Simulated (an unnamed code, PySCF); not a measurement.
# Timings for C6H12O2: LDA and more

C6H12O2 (SMILES COC(=O)CC(C)C) has 20 atoms, and is taken here as neutral and with spin multiplicity 1.

Neighbour distances: C–O 1.20 to 1.42 Å, C–C 1.50 to 1.52 Å, C–H 1.09 to 1.10 Å. Single points, computed with the unnamed code. Settings: def2-TZVPP (416 functions). Hardware for each run: one NVIDIA H100 GPU and 2 threads of an AMD EPYC 7R13 (Zen 3).
- LDA: 9.0 s; energy −383.19393 hartree, HOMO–LUMO gap 5.47 eV
- BLYP-D4: 12 s; energy −386.35961 hartree, HOMO–LUMO gap 5.53 eV
- B97M-V: 13 s; energy −386.44784 hartree, HOMO–LUMO gap 6.36 eV
- r²SCAN-D4 (also forces): 13 s; energy −386.26896 hartree, HOMO–LUMO gap 6.11 eV, dipole 1.55 D
- PBE0-D4: 11 s; energy −386.04640 hartree, HOMO–LUMO gap 8.32 eV

No ratio to LDA is drawn for B97M-V, r²SCAN-D4 or PBE0-D4, because of different settings or a GPU on a shared host. A busy host probably lengthened these runs.

Another geometry was used too. Neighbour distances: C–O 1.20 to 1.42 Å, C–C 1.51 to 1.54 Å, C–H 1.09 Å. Single point, computed with PySCF 2.14.0. Settings: def2-SVP (172 functions), MP2 (8 frozen orbitals). Result: energy −384.86258 hartree, correlation energy −1.20794 hartree.

The MP2/def2-SVP run was launched with `OMP_NUM_THREADS=4 python calc.py`.

Each time is the wall time of a single run, in some cases on a host shared with other jobs. Other jobs may have used the GPU too. The times of the unnamed code are those of a development build of December 2026. Unless noted, its times include a search for a lower state from other starts. Results belong to these settings; their convergence is not shown here.
